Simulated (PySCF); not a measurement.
# Timings for C4H8OSi2: PBE and PBE0

C4H8OSi2 (SMILES CC(=O)[SiH2]C#C[SiH3]) has 15 atoms, and is taken here as neutral and with spin multiplicity 1. An NMR calculation at the PBE0/pcSseg-1 level (173 basis functions) took 27 s in PySCF, on 1 thread of an Arm Neoverse V2.

Neighbour distances include: Si–C 1.85 to 1.93 Å, C–O 1.21 Å, C–C 1.21 to 1.51 Å, Si–H 1.46 to 1.47 Å. NMR calculations with fields on a grid, run with PySCF 2.14.0 (with in-house routines). Settings: density fitting. Hardware for each run: 1 thread of an Arm Neoverse V2.

| Method | Basis | Mean C shielding (ppm) | Mean H shielding (ppm) | HOMO–LUMO gap (eV) | Wall time | Notes |
| --- | --- | --- | --- | --- | --- | --- |
| PBE | 6-31++G** (182 functions) | 76.8 | 27.97 | 3.09 | 29 s |  |
| PBE0 | pcSseg-1 (173 functions) | 58.0 | 28.00 | 5.61 | 27 s | also field gradients |

No ratio is drawn from the two times, since the runs differ in settings.

Each time is the wall time of a single run on a host shared with other jobs, which makes it rough. Results belong to these settings; their convergence is not shown here.
